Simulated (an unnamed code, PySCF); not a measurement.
# How long does CCSD(T) take for C2H10Si2?

C2H10Si2 (SMILES CC([SiH3])[SiH3]) has 14 atoms, and is taken here as neutral and with spin multiplicity 1. A run at the CCSD(T)/def2-TZVPP level (286 basis functions) took 3.7 min in the unnamed code, on 4 threads of an Arm Neoverse V1. Every run below took under five minutes.

Neighbour distances: Si–C 1.88 Å, C–C 1.53 Å, Si–H 1.49 Å, C–H 1.09 to 1.10 Å. Single points, run with the unnamed code. Each run used 4 threads of an Arm Neoverse V1.

| Method | Basis | Energy (hartree) | Correlation energy (hartree) | HOMO–LUMO gap (eV) | Dipole (D) | Wall time | Notes |
| --- | --- | --- | --- | --- | --- | --- | --- |
| LDA | def2-TZVPP (286 functions) | −658.11474 | – | 6.40 | – | 1.9 s |  |
| revPBE-D4 | def2-TZVPP (286 functions) | −661.13581 | – | 6.65 | – | 2.9 s |  |
| B97M-V | def2-TZVPP (286 functions) | −661.10933 | – | 7.07 | – | 13 s |  |
| r²SCAN-D4 | def2-TZVPP (286 functions) | −661.14818 | – | 7.26 | 1.00 | 7.5 s | also forces |
| HSE06-D4 | def2-TZVPP (286 functions) | −660.89269 | – | 7.83 | – | 4.8 s |  |
| PBE0-D4 | def2-TZVPP (286 functions) | −660.91265 | – | 8.59 | – | 6.0 s |  |
| ωB97X-V | def2-TZVPP (286 functions) | −661.14412 | – | 12.84 | – | 12 s |  |
| B2PLYP | def2-TZVPP (286 functions) | −660.92636 | – | – | – | 8.0 s | 12 frozen orbitals |
| MP2 | def2-QZVPP (554 functions) | −660.15123 | −0.65889 | – | – | 47 s | 12 frozen orbitals |
| RPA@PBE | def2-TZVPP (286 functions) | −660.55974 | −1.14312 | – | – | 7.5 s | 12 frozen orbitals |
| CCSD(T) | def2-TZVPP (286 functions) | −660.18015 | −0.70987 | – | – | 3.7 min | 12 frozen orbitals |

With matching settings and hardware, B2PLYP/def2-TZVPP took about 4.3 times as long as LDA/def2-TZVPP, RPA@PBE/def2-TZVPP about 4.0 times and CCSD(T)/def2-TZVPP about 120 times. No ratio to LDA/def2-TZVPP is drawn for r²SCAN-D4/def2-TZVPP or MP2/def2-QZVPP, since the runs differ in settings.

Another geometry was used too. Neighbour distances: Si–C 1.91 Å, C–C 1.53 Å, Si–H 1.46 to 1.47 Å, C–H 1.09 to 1.10 Å. NMR calculations, run with PySCF 2.14.0 (with in-house routines). Settings: pcSseg-1 (132 functions); density fitting. Each one ran with 1 thread of an Arm Neoverse V1.

| Method | Mean C shielding (ppm) | Mean H shielding (ppm) | HOMO–LUMO gap (eV) | Notes |
| --- | --- | --- | --- | --- |
| B97-D | 172.6 | 29.09 | 6.81 | also fields on a grid |
| PBE0 | 180.1 | 28.95 | 8.70 | also field gradients |

The CCSD(T)/def2-TZVPP run was launched with `dft run in.yaml --threads 4 --pin off --events-out ev --progress --plain --max-ram 10444MiB`.

Each time is the wall time of a single run on a host shared with other jobs, which makes it rough. The times of the unnamed code are those of a development build of December 2026. Unless noted, its times include a search for a lower state from other starts. The results hold for the settings shown, and need not be converged.
